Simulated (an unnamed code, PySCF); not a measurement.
# The cost of calculations on C5H6FN

C5H6FN (SMILES N#CC1CC1CF) has 13 atoms, and is taken here as neutral and with spin multiplicity 1. A TDDFT calculation at the PBE0/def2-SVPD level (191 basis functions) finished in 19 s in PySCF, on 1 thread of an Arm Neoverse V2.

Neighbour distances: C–F 1.37 Å, C–N 1.14 Å, C–C 1.42 to 1.51 Å, C–H 1.08 to 1.10 Å. TDDFT calculations with polarisability, computed with PySCF 2.14.0 (with in-house routines). Settings: density fitting. Hardware for each run: 1 thread of an Arm Neoverse V2.
- KT3 (aug-cc-pVDZ, 215 functions; 1 singlet and 2 triplets): 27 s; lowest singlet excitation 6.43 eV, HOMO–LUMO gap 6.41 eV
- BHandHLYP (Sadlej pVTZ, 222 functions; 1 singlet and 5 triplets): 22 s; lowest singlet excitation 7.18 eV, HOMO–LUMO gap 9.95 eV
- PBE0 (def2-SVPD, 191 functions; 6 singlets and 2 triplets): 19 s; lowest singlet excitation 7.26 eV, HOMO–LUMO gap 9.03 eV

No ratio to KT3/aug-cc-pVDZ is drawn for BHandHLYP or PBE0/def2-SVPD, since the runs differ in settings.

Neighbour distances: C–F 1.37 Å, C–N 1.14 Å, C–C 1.42 to 1.51 Å, C–H 1.08 to 1.10 Å. Single point, run with the unnamed code. Settings: def2-SVP (128 functions); no search from other starts. r²SCAN-D4 result: energy −348.22917 hartree.

The r²SCAN-D4/def2-SVP run was launched with `dft run input.yaml --threads 2 --pin off --max-ram 4350MiB --events-out events.jsonl --progress --plain --runs-dir runs`.

Times are wall-clock times, each measured once on a shared host, where other jobs can slow it. The unnamed code was a development build of December 2026. Results belong to these settings; their convergence is not shown here.
